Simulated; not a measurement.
# Timings for C3H6Al: HF and r²SCAN

C3H6Al has 10 atoms, and is taken here with a charge of +1 and with spin multiplicity 1. A run at the r²SCAN-D4/def2-SVP level (90 basis functions) needed 2.7 s, on 1 thread of an Arm Neoverse V1. Every run below took under ten seconds.

Neighbour distances: Al–C 2.08 to 2.18 Å, C–C 1.26 to 1.42 Å, Al–H 1.49 Å, C–H 1.07 to 1.09 Å. No bond of normal length joins C3H4Al, H and H, which come within 0.88 Å. Single points, computed with an electronic-structure code. Each one ran with 1 thread of an Arm Neoverse V1.

| Method | Basis | Energy (hartree) | Wall time | Notes |
| --- | --- | --- | --- | --- |
| r²SCAN-D4 | def2-SVP (90 functions) | −359.68672 | 2.7 s | no search from other starts |
| HF | STO-3G (30 functions) | −354.36211 | 0.18 s |  |

No ratio is drawn from the two times, since the runs differ in settings.

The r²SCAN-D4/def2-SVP run was launched with `dft run input.yaml --threads 1 --pin off --max-ram 2610MiB --events-out events.jsonl --progress --plain --runs-dir runs`.

Times are wall-clock times, each measured once on a shared host, where other jobs can slow it. The times of the program are those of a development build of December 2026. Unless noted, its times include a search for a lower state from other starts. The results hold for the settings shown, and need not be converged.
